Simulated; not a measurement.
# Timings for C3H6F: r²SCAN, CCSD(T) and more

C3H6F (SMILES CC[CH+]F) has 10 atoms, and is taken here with a charge of +1 and with spin multiplicity 1. A run at the CCSD(T)/def2-TZVP level (160 basis functions) finished in 25 s, on 2 threads of an Arm Neoverse V2.

Neighbour distances: C–F 1.26 Å, C–C 1.43 to 1.52 Å, C–H 1.10 to 1.12 Å. Single points, run with an electronic-structure code. Each run used 2 threads of an Arm Neoverse V2.

| Method | Basis | Energy (hartree) | Correlation energy (hartree) | HOMO–LUMO gap (eV) | Wall time | Notes |
| --- | --- | --- | --- | --- | --- | --- |
| PBE0 | def2-TZVPD (205 functions) | −217.27472 | – | 6.25 | 3.6 s | also forces |
| CCSD(T) | def2-TZVP (160 functions) | −217.08623 | −0.78101 | – | 25 s | 4 frozen orbitals |

No cost ratio is given, since the runs differ in settings.

Another geometry was used too. Neighbour distances: C–F 1.28 Å, C–C 1.41 to 1.51 Å, C–H 1.09 to 1.11 Å. Single point, computed with an electronic-structure code. Settings: def2-SVP (86 functions); no search from other starts. r²SCAN-D4 took 0.92 s on 2 threads of an Arm Neoverse V2. Result: energy −217.14056 hartree.

The CCSD(T)/def2-TZVP run was launched with `dft run input.yaml --threads 2 --pin off --max-ram 4350MiB --events-out events.jsonl --progress --plain --runs-dir runs`.

Times are wall-clock times, each measured once on a host shared with other jobs, which makes it rough. The program was a development build of December 2026, and later builds may differ in speed. Unless noted, its times include a search for a lower state from other starts. Results belong to these settings; their convergence is not shown here.
